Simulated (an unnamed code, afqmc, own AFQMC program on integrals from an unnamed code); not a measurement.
The cost of calculations on ScNH2F

ScNH2F has 5 atoms, and is taken here as neutral and with spin multiplicity 2.

Neighbour distances: Sc–F 1.81 Å, Sc–N 1.93 Å, N–H 1.02 Å. Single points, computed with the unnamed code. Settings: unrestricted.

Method   Basis                       Energy (hartree)  Correlation energy (hartree)  Wall time  Hardware                                           Notes
PBE      def2-TZVP (119 functions)   −916.27817        –                             4.6 s      1 thread, AMD EPYC 7R13 (Zen 3)
r²SCAN   def2-TZVP (119 functions)   −916.55194        –                             14 s       1 thread, AMD EPYC 7R13 (Zen 3)
B3LYP    def2-TZVP (119 functions)   −916.67786        –                             6.5 s      1 thread, AMD EPYC 7R13 (Zen 3)
PBE0     def2-TZVP (119 functions)   −916.30446        –                             7.0 s      1 thread, AMD EPYC 7R13 (Zen 3)
ωB97M-V  def2-TZVP (119 functions)   −916.55794        –                             44 s       1 thread, AMD EPYC 7R13 (Zen 3)
B2PLYP   def2-TZVP (119 functions)   −916.32727        –                             14 s       1 thread, AMD EPYC 7R13 (Zen 3)                    11 frozen orbitals
CCSD(T)  def2-TZVPP (154 functions)  −915.55117        −0.56227                      13 s       1 × NVIDIA H100 + 1 thread, AMD EPYC 7R13 (Zen 3)  11 frozen orbitals
CCSD(T)  def2-QZVPP (267 functions)  −915.61258        −0.60254                      23 s       1 × NVIDIA H100 + 1 thread, AMD EPYC 7R13 (Zen 3)  11 frozen orbitals

No ratio to PBE/def2-TZVP is drawn for the higher levels, because of different hardware or settings or searches for a lower state.

The geometry is the same as above. Single point, computed with afqmc (an in-house AFQMC program). Settings: def2-TZVP (119 functions); unrestricted; 17 correlated electrons; integrals made beforehand. AFQMC/CISD (phaseless, with the CISD trial state; statistical error 0.40 millihartree) result: energy −915.53604 hartree.

The AFQMC/CISD/def2-TZVP run was launched with:
    afqmc ham --method phaseless --trial cisd --walkers 1200 --populations 20 --least-time 60 --time-step 0.005 --steps-per-block 50 --equilibration-blocks 40 --max-blocks 4000 --target-error 0.00024 --factor-cut 1e-05 --start spin_pure --seed 4136 --release-times 0.24,0.6,1.2,1.8,2.6 --release-step 0.04 --release-every 4 --taylor-order 6

Times are wall-clock times, each measured once on a host shared with other jobs, which makes it rough. Other jobs may have used the GPU too. The unnamed code was a development build of December 2026, and later builds may differ in speed. Unless noted, its times include a search for a lower state from other starts. The results hold for the settings shown, and need not be converged.
